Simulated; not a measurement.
# C4H3Cl: results and run times by method

C4H3Cl (SMILES ClC1=CC=C1) has 8 atoms, and is taken here as neutral and with spin multiplicity 3, which need not be its ground state. A run at the CCSD(T)/cc-pVDZ level (89 basis functions) needed 1.8 min, on 1 thread of an Arm Neoverse V2. Every run below took under five minutes.

Neighbour distances: C–Cl 1.69 Å, C–C 1.33 to 1.57 Å, C–H 1.08 Å. Single points, run with an electronic-structure code. Settings: cc-pVDZ (89 functions); unrestricted. Hardware for each run: 1 thread of an Arm Neoverse V2.

| Method | Energy (hartree) | Correlation energy (hartree) | Wall time | Notes |
| --- | --- | --- | --- | --- |
| PBE | −613.86275 | – | 12 s |  |
| SVWN5 | −611.33306 | – | 6.0 s |  |
| r²SCAN | −614.13157 | – | 28 s |  |
| HF | −612.54110 | – | 9.6 s |  |
| B3LYP | −614.25839 | – | 17 s |  |
| HSE06 | −613.89819 | – | 19 s |  |
| ωB97M-V | −614.15406 | – | 2.0 min |  |
| PBE-QIDH | −613.74104 | – | 34 s | 9 frozen orbitals |
| MP2 | −613.17442 | −0.63332 | 8.7 s | 9 frozen orbitals |
| RPA@PBE | −613.50881 | −1.00406 | 21 s | 9 frozen orbitals |
| CCSD(T) | −613.24177 | −0.70067 | 1.8 min | 9 frozen orbitals |

No ratio to PBE is drawn for the higher levels, because of different settings or searches for a lower state. MP2 gives 90 % of the correlation energy of CCSD(T).

The CCSD(T) run was launched with `dft run input.yaml --threads 1 --pin off --max-ram 2610MiB --events-out events.jsonl --progress --plain --runs-dir runs`.

Times are wall-clock times, each measured once on a host shared with other jobs, which makes it rough. The times of the program are those of a development build of December 2026. Unless noted, its times include a search for a lower state from other starts. Results belong to these settings; their convergence is not shown here.
